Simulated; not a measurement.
# What PBE and B3LYP cost for AlSiH4OCl3

AlSiH4OCl3 has 10 atoms, and is taken here as neutral and with spin multiplicity 1. A geometry optimisation at the B3LYP-D4/def2-SVP level (124 basis functions) needed 32 s, on 4 threads of an Arm Neoverse V2. Every run below took under a minute.

Neighbour distances at the start: Al–Cl 2.08 to 2.19 Å, Si–O 1.69 Å, Si–H 1.49 Å, O–H 0.99 Å. No bond of normal length joins AlCl3 and SiH4O, which come within 2.57 Å. Geometry optimisation, computed with an electronic-structure code. Settings: def2-SVP (124 functions). B3LYP-D4 took 32 s on 4 threads of an Arm Neoverse V2. Result: energy −1989.87659 hartree, dipole 5.95 D.

Neighbour distances at the start: Al–Cl 2.11 to 2.20 Å, Si–O 1.73 Å, Si–H 1.50 to 1.51 Å, O–H 0.99 Å. No bond of normal length joins AlCl3 and SiH4O, which come within 2.57 Å. Geometry optimisation, computed with an electronic-structure code. Settings: cc-pVDZ (124 functions). PBE-D4 took 25 s on 4 threads of an Intel Xeon at 2.6 GHz (Ice Lake). Result: energy −1989.49683 hartree, dipole 5.94 D.

The B3LYP-D4/def2-SVP run was launched with `dft run input.yaml --threads 4 --pin off --max-ram 5120MiB --backend cpu --events-out ev --progress --plain --runs-dir out`.

Times are wall-clock times, each measured once on a shared host, where other jobs can slow it. The program was a development build of December 2026, and later builds may differ in speed. Unless noted, its times include a search for a lower state from other starts. The results hold for the settings shown, and need not be converged.
